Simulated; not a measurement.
# Timings for CH4AlF2Si: HF and r²SCAN

CH4AlF2Si (SMILES [CH3][Al]([F])[SiH]F) has 9 atoms, and is taken here as neutral and with spin multiplicity 2. A run at the r²SCAN-D4/def2-SVP level (98 basis functions) finished in 2.8 s, on 2 threads of an Intel Xeon Platinum 8259CL (Cascade Lake).

Neighbour distances include: Al–Si 2.39 Å, Si–F 1.64 Å, Al–F 1.66 Å, Al–C 2.01 Å. Single points, run with an electronic-structure code. Settings: unrestricted. Each run used 2 threads of an Intel Xeon Platinum 8259CL (Cascade Lake).
- r²SCAN-D4 (def2-SVP, 98 functions; no search from other starts): 2.8 s; energy −771.68796 hartree
- HF (STO-3G, 37 functions): 0.34 s; energy −760.45606 hartree

No cost ratio is given, since the runs differ in settings.

The r²SCAN-D4/def2-SVP run was launched with `dft run input.yaml --threads 2 --pin off --max-ram 4350MiB --events-out events.jsonl --progress --plain --runs-dir runs`.

Times are wall-clock times, each measured once on a shared host, where other jobs can slow it. The times of the program are those of a development build of December 2026. Unless noted, its times include a search for a lower state from other starts. Results belong to these settings; their convergence is not shown here.
